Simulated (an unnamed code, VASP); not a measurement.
# Timings for Cu2CdSnSe4: PBEsol and r²SCAN

The system is a crystal of composition Cu2CdSnSe4. A relaxation of cell and atoms at the r²SCAN+rVV10 level (8 atoms, 6×6×6 k mesh) needed 4.3 h in VASP, with 1 MPI rank on an Intel Xeon.

Starting cell: 8 atoms, space group I-4, edges of 7.078 Å, angles of 132°, 132° and 70.2°, 24.00 Å³ per atom. Relaxation of cell and atoms, run with VASP 6.6.1. Settings: plane waves to 660 eV with PAW (Cd, Cu, Se, Sn_d); a 6×6×6 k mesh; no spin polarisation. r²SCAN+rVV10 took 4.3 h with 1 MPI rank on an Intel Xeon. Result: relaxed volume 24.27 Å³/atom, no gap.

The time of r²SCAN+rVV10 includes a first relaxation with PBE, which took 47 min.

Starting cell: 8 atoms, space group P1, edges of 7.093, 7.063 and 7.137 Å, angles of 132.1°, 132.7° and 70°, 23.83 Å³ per atom. Relaxation of cell and atoms, run with the unnamed code. Further output: fields on a grid. Settings: plane waves to 420 eV with PAW; a 4×4×4 k mesh; no spin polarisation; PBEsol. Result: relaxed volume 24.01 Å³/atom, no gap.

Each step of the r²SCAN+rVV10 run was launched with `mpirun -np 1 vasp_std > vasp.out`.

Each time is the wall time of a single run on a shared host, where other jobs can slow it. The unnamed code was a development build of December 2026. Results belong to these settings; their convergence is not shown here.
